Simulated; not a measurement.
# Timings for SiN2H4Cl2: PBE, CCSD(T) and more

SiN2H4Cl2 has 9 atoms, and is taken here as neutral and with spin multiplicity 1. A run at the CCSD(T)/def2-TZVPP level (244 basis functions) finished in 2.4 min, on 4 threads of an Arm Neoverse V1.

Neighbour distances: Si–Cl 2.08 Å, Si–N 1.59 to 1.90 Å, N–H 1.01 to 1.02 Å. The geometry need not be a minimum. Single points, computed with an electronic-structure code. Each run used 4 threads of an Arm Neoverse V1.

| Method | Basis | Energy (hartree) | Correlation energy (hartree) | HOMO–LUMO gap (eV) | Wall time | Notes |
| --- | --- | --- | --- | --- | --- | --- |
| BLYP-D4 | def2-TZVPP (244 functions) | −1321.98656 | – | – | 2.3 s |  |
| PBE-D4 | def2-TZVPP (244 functions) | −1321.36688 | – | – | 2.3 s |  |
| B97M-V | def2-TZVPP (244 functions) | −1321.68490 | – | – | 9.5 s |  |
| r²SCAN-D4 | def2-TZVPP (244 functions) | −1321.87295 | – | – | 5.0 s |  |
| HF | STO-3G (41 functions) | −1304.60054 | – | – | 0.15 s |  |
| B3LYP-D4 | def2-TZVPP (244 functions) | −1322.07756 | – | – | 3.3 s |  |
| PBE0-D4 | def2-TZVPP (244 functions) | −1321.47133 | – | 6.11 | 3.9 s |  |
| ωB97M-V | def2-TZVPP (244 functions) | −1321.91142 | – | – | 10 s |  |
| B2PLYP | def2-TZVPP (244 functions) | −1321.54948 | – | – | 6.0 s | 17 frozen orbitals |
| MP2 | def2-QZVPP (444 functions) | −1320.41653 | −1.01607 | – | 21 s | 17 frozen orbitals |
| RPA@PBE | def2-TZVPP (244 functions) | −1320.79970 | −1.50179 | – | 5.5 s | 17 frozen orbitals |
| CCSD(T) | def2-TZVPP (244 functions) | −1320.38046 | −1.02067 | – | 2.4 min | 17 frozen orbitals |

On like hardware and at like settings, B2PLYP/def2-TZVPP took about 2.6 times as long as PBE-D4/def2-TZVPP, RPA@PBE/def2-TZVPP about 2.4 times and CCSD(T)/def2-TZVPP about 63 times. No ratio to PBE-D4/def2-TZVPP is drawn for MP2/def2-QZVPP, since the runs differ in settings.

The CCSD(T)/def2-TZVPP run was launched with `dft run in.yaml --threads 4 --pin off --events-out ev --progress --plain --max-ram 9574MiB`.

Times are wall-clock times, each measured once on a shared host, where other jobs can slow it. The times of the program are those of a development build of December 2026. Unless noted, its times include a search for a lower state from other starts. The results hold for the settings shown, and need not be converged.
